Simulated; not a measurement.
# RuNiAl2: results and run times by method

The system is a crystal of composition RuNiAl2. A relaxation of cell and atoms at the r²SCAN level (4 atoms, 14×14×14 k mesh) finished in 43 s, on 1 thread of an Intel Xeon Platinum 8488C (Sapphire Rapids).

Starting cell: 4 atoms, space group Fm-3m, edges of 4.169 Å, angles of 60°, 12.81 Å³ per atom. Relaxations of cell and atoms, computed with an electronic-structure code. Settings: a 14×14×14 k mesh; no spin polarisation.

| Method | Basis | Relaxed volume (Å³/atom) | Gap (eV) | Wall time | Hardware |
| --- | --- | --- | --- | --- | --- |
| PBE | PAW, 420 eV | 12.82 | none | 35 s | 1 thread, Arm Neoverse N1 |
| r²SCAN | PAW, 500 eV | 12.48 | none | 43 s | 1 thread, Intel Xeon Platinum 8488C (Sapphire Rapids) |

No cost ratio is given, since the runs differ in hardware and settings.

The r²SCAN run was launched with `dft run input.yaml --threads 1 --pin off --max-ram 2560MiB --backend cpu --events-out ev --progress --plain --runs-dir out`.

Times are wall-clock times, each measured once on a shared host, where other jobs can slow it. The times of the program are those of a development build of December 2026. Results belong to these settings; their convergence is not shown here.
